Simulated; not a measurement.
# AlSiH3SO at 6 levels of theory: results, times and hardware

AlSiH3SO has 7 atoms, and is taken here as neutral and with spin multiplicity 1. A run at the CCSD(T)/def2-TZVPP level (199 basis functions) finished in 52 s, on 2 threads of an Arm Neoverse V2. Every run below took under a minute.

Neighbour distances include: Si–S 2.15 Å, Al–Si 2.58 Å, Si–O 1.81 Å, Al–O 1.93 Å. Single points, computed with an electronic-structure code. Settings: def2-TZVPP (199 functions). Each one ran with 2 threads of an Arm Neoverse V2.

| Method | Energy (hartree) | Correlation energy (hartree) | HOMO–LUMO gap (eV) | Wall time | Notes |
| --- | --- | --- | --- | --- | --- |
| PBE-D4 | −1006.72341 | – | – | 2.6 s |  |
| r²SCAN-D4 | −1007.12989 | – | – | 6.0 s |  |
| B3LYP-D4 | −1007.32306 | – | – | 3.2 s |  |
| PBE0-D4 | −1006.80033 | – | 4.05 | 3.6 s |  |
| ωB97M-V | −1007.17315 | – | – | 12 s |  |
| CCSD(T) | −1005.76352 | −0.66853 | – | 52 s | 16 frozen orbitals |

With matching settings and hardware, r²SCAN-D4 took about 2.3 times as long as PBE-D4, ωB97M-V about 4.4 times and CCSD(T) about 20 times.

The CCSD(T) run was launched with `dft run in.yaml --threads 2 --pin off --events-out ev --progress --plain --max-ram 4352MiB`.

Times are wall-clock times, each measured once on a shared host, where other jobs can slow it. The program was a development build of December 2026, and later builds may differ in speed. Unless noted, its times include a search for a lower state from other starts. Results belong to these settings; their convergence is not shown here.
